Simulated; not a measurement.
# How long does CCSD(T) take for C5H7FSi?

C5H7FSi (SMILES FC1=CCC=C1[SiH3]) has 14 atoms, and is taken here as neutral and with spin multiplicity 1. A run at the CCSD(T)/def2-SVP level (137 basis functions) needed 80 s, on 2 threads of an AMD EPYC (Zen 3). Every run below took under five minutes.

Neighbour distances include: Si–C 1.87 Å, C–F 1.34 Å, C–C 1.35 to 1.51 Å, Si–H 1.49 Å. Single points, computed with an electronic-structure code. Each run used 2 threads of an AMD EPYC (Zen 3).

| Method | Basis | Energy (hartree) | Correlation energy (hartree) | Wall time | Notes |
| --- | --- | --- | --- | --- | --- |
| MP2 | def2-TZVPP (326 functions) | −583.03314 | −1.16540 | 33 s | 11 frozen orbitals |
| CCSD(T) | def2-SVP (137 functions) | −582.46167 | −1.03215 | 80 s | 11 frozen orbitals |

No ratio is drawn from the two times, since the runs differ in settings.

Another geometry was used too. Neighbour distances include: Si–C 1.88 Å, C–F 1.34 Å, C–C 1.34 to 1.49 Å, Si–H 1.46 Å. Single point, run with an electronic-structure code. Settings: def2-SVP (137 functions); no search from other starts. r²SCAN-D4 took 7.5 s on 2 threads of an AMD EPYC (Zen 3). Result: energy −583.53850 hartree, HOMO–LUMO gap 4.05 eV.

The CCSD(T)/def2-SVP run was launched with `dft run input.yaml --threads 2 --pin off --max-ram 5220MiB --events-out events.jsonl --progress --plain --runs-dir runs`.

Times are wall-clock times, each measured once on a host shared with other jobs, which makes it rough. The program was a development build of December 2026, and later builds may differ in speed. Unless noted, its times include a search for a lower state from other starts. Results belong to these settings; their convergence is not shown here.
